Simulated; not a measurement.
# What PBE and CCSD(T) cost for AlSiH3O2

AlSiH3O2 has 7 atoms, and is taken here as neutral and with spin multiplicity 1. A run at the CCSD(T)/def2-TZVPP level (188 basis functions) needed 53 s, on 2 threads of an AMD EPYC 7R43 (Zen 3). Every run below took under a minute.

Neighbour distances: Al–Si 2.34 Å, Si–O 2.18 Å, Al–O 1.70 Å, O–H 0.96 Å. Single points, computed with an electronic-structure code. Settings: def2-TZVPP (188 functions). Each one ran with 2 threads of an AMD EPYC 7R43 (Zen 3).
- PBE-D4: 2.5 s; energy −683.78890 hartree
- r²SCAN-D4: 4.3 s; energy −684.08948 hartree
- B3LYP-D4: 3.1 s; energy −684.27329 hartree
- PBE0-D4: 3.1 s; energy −683.82762 hartree, HOMO–LUMO gap 2.29 eV
- ωB97M-V: 9.5 s; energy −684.13991 hartree
- CCSD(T) (12 frozen orbitals): 53 s; energy −683.08321 hartree, correlation energy −0.72530 hartree

On like hardware and at like settings, r²SCAN-D4 took about 1.7 times as long as PBE-D4, ωB97M-V about 3.8 times and CCSD(T) about 21 times.

The CCSD(T) run was launched with `dft run in.yaml --threads 2 --pin off --events-out ev --progress --plain --max-ram 4352MiB`.

Times are wall-clock times, each measured once on a host shared with other jobs, which makes it rough. The program was a development build of December 2026, and later builds may differ in speed. Unless noted, its times include a search for a lower state from other starts. Results belong to these settings; their convergence is not shown here.
